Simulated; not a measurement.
What HF and r²SCAN cost for InGeSiH4

InGeSiH4 (SMILES [SiH2]=[GeH][InH+]) has 7 atoms, and is taken here with a charge of +1 and with spin multiplicity 1. A run at the r²SCAN-D4/def2-SVP level (96 basis functions) took 1.7 s, on 2 threads of an Intel Xeon Platinum 8488C (Sapphire Rapids). Every run below took under ten seconds.

Neighbour distances include: In–Ge 2.77 Å, Ge–Si 2.46 Å, In–H 1.91 Å, Ge–H 1.62 Å. Single points, run with an electronic-structure code. Each one ran with 2 threads of an Intel Xeon Platinum 8488C (Sapphire Rapids).

Method     Basis                    Energy (hartree)  HOMO–LUMO gap (eV)  Wall time  Notes
r²SCAN-D4  def2-SVP (96 functions)  −2558.39991       2.24                1.7 s      no search from other starts; core potential
HF         STO-3G (58 functions)    −8022.32618       –                   0.56 s

No ratio is drawn from the two times, since the runs differ in settings.

The r²SCAN-D4/def2-SVP run was launched with:
    dft run input.yaml --threads 2 --pin off --max-ram 4350MiB --events-out events.jsonl --progress --plain --runs-dir runs

Each time is the wall time of a single run on a shared host, where other jobs can slow it. The program was a development build of December 2026, and later builds may differ in speed. Unless noted, its times include a search for a lower state from other starts. The results hold for the settings shown, and need not be converged.
